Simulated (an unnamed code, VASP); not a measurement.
# Ga3AlN4 at 2 levels of theory: results, times and hardware

The system is a crystal of composition Ga3AlN4. A relaxation of cell and atoms at the r²SCAN+rVV10 level (8 atoms, 8×8×8 k mesh) needed 27 s in the unnamed code, on 4 threads of an Arm Neoverse V2.

Starting cell: 8 atoms, space group I4/mmm, edges of 5.123 Å, angles of 131.9°, 131.9° and 70.4°, 9.13 Å³ per atom. Relaxation of cell and atoms, computed with the unnamed code. Settings: plane waves to 500 eV with PAW; an 8×8×8 k mesh; no spin polarisation. r²SCAN+rVV10 took 27 s on 4 threads of an Arm Neoverse V2. Result: relaxed volume 9.06 Å³/atom, gap 1.53 eV.

The cell is the same as at the start above. Single point with forces and stress, run with VASP 6.6.1. Settings: plane waves to 600 eV with PAW (Al, Ga_d, N); a 6×6×6 k mesh; no spin polarisation. PBEsol with 1 MPI rank on an AMD EPYC (Zen 5). Result: gap 0.83 eV, pressure 0.2 GPa, largest force 0.015 eV/Å.

The r²SCAN+rVV10 run was launched with `dft run input.yaml --threads 4 --pin off --max-ram 4608MiB --backend cpu --events-out ev --progress --plain --runs-dir out`.

Each time is the wall time of a single run on a host shared with other jobs, which makes it rough. The times of the unnamed code are those of a development build of December 2026. Gaps are read on the k mesh, which can miss the band edges. Results belong to these settings; their convergence is not shown here.
